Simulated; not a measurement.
The cost of calculations on C5H7B

C5H7B (SMILES C#CBCC=C) has 13 atoms, and is taken here as neutral and with spin multiplicity 1. A run at the CCSD(T)/def2-SVP level (119 basis functions) needed 19 s, on 2 threads of an Intel Xeon at 2.7 GHz.

Neighbour distances: C–C 1.22 to 1.50 Å, B–C 1.52 to 1.57 Å, C–H 1.08 to 1.12 Å, B–H 1.21 Å. Single points, computed with an electronic-structure code. Hardware for each run: 2 threads of an Intel Xeon at 2.7 GHz.

Method   Basis                       Energy (hartree)  Correlation energy (hartree)  Wall time  Notes
MP2      def2-TZVPP (284 functions)  −218.98553        −0.88998                      12 s       6 frozen orbitals
CCSD(T)  def2-SVP (119 functions)    −218.67842        −0.82335                      19 s       6 frozen orbitals

No ratio is drawn from the two times, since the runs differ in settings.

Another geometry was used too. Neighbour distances: C–C 1.21 to 1.50 Å, B–C 1.50 to 1.59 Å, C–H 1.05 to 1.09 Å, B–H 1.17 Å. Single point, computed with an electronic-structure code. Settings: def2-SVP (119 functions); no search from other starts. r²SCAN-D4 took 2.5 s on 2 threads of an Intel Xeon at 2.7 GHz. Result: energy −219.18901 hartree.

The CCSD(T)/def2-SVP run was launched with:
    dft run input.yaml --threads 2 --pin off --max-ram 4350MiB --events-out events.jsonl --progress --plain --runs-dir runs

Times are wall-clock times, each measured once on a host shared with other jobs, which makes it rough. The times of the program are those of a development build of December 2026. Unless noted, its times include a search for a lower state from other starts. The results hold for the settings shown, and need not be converged.
